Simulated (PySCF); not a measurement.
# How long does PBE0 take for C3H5FSi?

C3H5FSi (SMILES FC1=CC1[SiH3]) has 10 atoms, and is taken here as neutral and with spin multiplicity 1. An NMR calculation at the PBE0/pcSseg-1 level (117 basis functions) took 6.3 s in PySCF, on 1 thread of an Arm Neoverse V1. Every run below took under a minute.

Neighbour distances include: Si–C 1.89 Å, C–F 1.32 Å, C–C 1.29 to 1.54 Å, Si–H 1.46 Å. NMR calculation, computed with PySCF 2.14.0 (with in-house routines). Settings: pcSseg-1 (117 functions); density fitting. PBE0 took 6.3 s on 1 thread of an Arm Neoverse V1. Result: mean C shielding 100.3 ppm, mean H shielding 27.94 ppm, HOMO–LUMO gap 7.09 eV.

The geometry is the same as above. Single point, run with PySCF 2.14.0 (with in-house routines). Settings: def2-TZVP (191 functions); density fitting. TPSS took 21 s on 1 thread of an Arm Neoverse V1. Result: energy −506.69593 hartree, HOMO–LUMO gap 5.04 eV, dipole 1.05 D.

Each time is the wall time of a single run on a host shared with other jobs, which makes it rough. The results hold for the settings shown, and need not be converged.
